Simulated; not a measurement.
# How long does CCSD(T) take for C2H6F3NSn?

C2H6F3NSn has 13 atoms, and is taken here with a charge of +1 and with spin multiplicity 2. A run at the CCSD(T)/def2-TZVPP level (320 basis functions) finished in 2.3 min, on one NVIDIA H100 GPU and 2 threads of an AMD EPYC 7R13 (Zen 3). Every run below took under five minutes.

Neighbour distances: Sn–F 1.89 to 1.90 Å, Sn–N 1.98 Å, C–N 1.45 Å, C–H 1.09 to 1.10 Å. Single points, computed with an electronic-structure code. Settings: unrestricted; core potential. Each one ran with one NVIDIA H100 GPU and 2 threads of an AMD EPYC 7R13 (Zen 3).

| Method | Basis | Energy (hartree) | Correlation energy (hartree) | Wall time | Notes |
| --- | --- | --- | --- | --- | --- |
| PBE-D4 | def2-TZVPP (320 functions) | −647.89340 | – | 17 s |  |
| r²SCAN-D4 | def2-TZVPP (320 functions) | −648.22886 | – | 16 s |  |
| B3LYP-D4 | def2-TZVPP (320 functions) | −648.42804 | – | 13 s |  |
| PBE0-D4 | def2-TZVPP (320 functions) | −647.90433 | – | 17 s |  |
| ωB97M-V | def2-TZVPP (320 functions) | −648.15221 | – | 18 s |  |
| B2PLYP | def2-TZVPP (320 functions) | −647.85542 | – | 13 s | 10 frozen orbitals |
| MP2 | def2-QZVPP (604 functions) | −647.23691 | −1.90122 | 14 s | 10 frozen orbitals |
| CCSD(T) | def2-TZVPP (320 functions) | −646.96907 | −1.66009 | 2.3 min | 10 frozen orbitals |

No ratio to PBE-D4/def2-TZVPP is drawn for the higher levels, because of different settings or searches for a lower state.

The CCSD(T)/def2-TZVPP run was launched with `dft run in.yaml --threads 2 --pin off --events-out ev --progress --plain --max-ram 32768MiB --backend cuda --devices 0, --max-vram 18GiB`.

Times are wall-clock times, each measured once on a host shared with other jobs, which makes it rough. Other jobs may have used the GPU too. The times of the program are those of a development build of December 2026. Unless noted, its times include a search for a lower state from other starts. Results belong to these settings; their convergence is not shown here.
